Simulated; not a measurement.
Timings for C6H6OSe: r²SCAN, CCSD(T) and more

C6H6OSe (SMILES Cc1cc[se]c1C=O) has 14 atoms, and is taken here as neutral and with spin multiplicity 1. A run at the CCSD(T)/def2-SVP level (160 basis functions) took 2.4 min, on 2 threads of an Intel Xeon at 2.7 GHz. Every run below took under five minutes.

Neighbour distances: C–Se 1.86 to 1.89 Å, C–O 1.22 Å, C–C 1.37 to 1.50 Å, C–H 1.09 to 1.12 Å. Single points, computed with an electronic-structure code. Each one ran with 2 threads of an Intel Xeon at 2.7 GHz.

Method   Basis                       Energy (hartree)  Correlation energy (hartree)  Wall time  Notes
MP2      def2-TZVPP (349 functions)  −2706.95719       −1.46776                      42 s       16 frozen orbitals
CCSD(T)  def2-SVP (160 functions)    −2706.14655       −1.29945                      2.4 min    16 frozen orbitals

No cost ratio is given, since the runs differ in settings.

Another geometry was used too. Neighbour distances: C–Se 1.84 to 1.88 Å, C–O 1.21 Å, C–C 1.36 to 1.49 Å, C–H 1.08 to 1.11 Å. Single point, computed with an electronic-structure code. Settings: def2-SVP (160 functions); no search from other starts. r²SCAN-D4 took 4.8 s on 2 threads of an Intel Xeon at 2.7 GHz. Result: energy −2708.31349 hartree, HOMO–LUMO gap 3.34 eV.

The CCSD(T)/def2-SVP run was launched with:
    dft run input.yaml --threads 2 --pin off --max-ram 5220MiB --events-out events.jsonl --progress --plain --runs-dir runs

Times are wall-clock times, each measured once on a host shared with other jobs, which makes it rough. The times of the program are those of a development build of December 2026. Unless noted, its times include a search for a lower state from other starts. The results hold for the settings shown, and need not be converged.
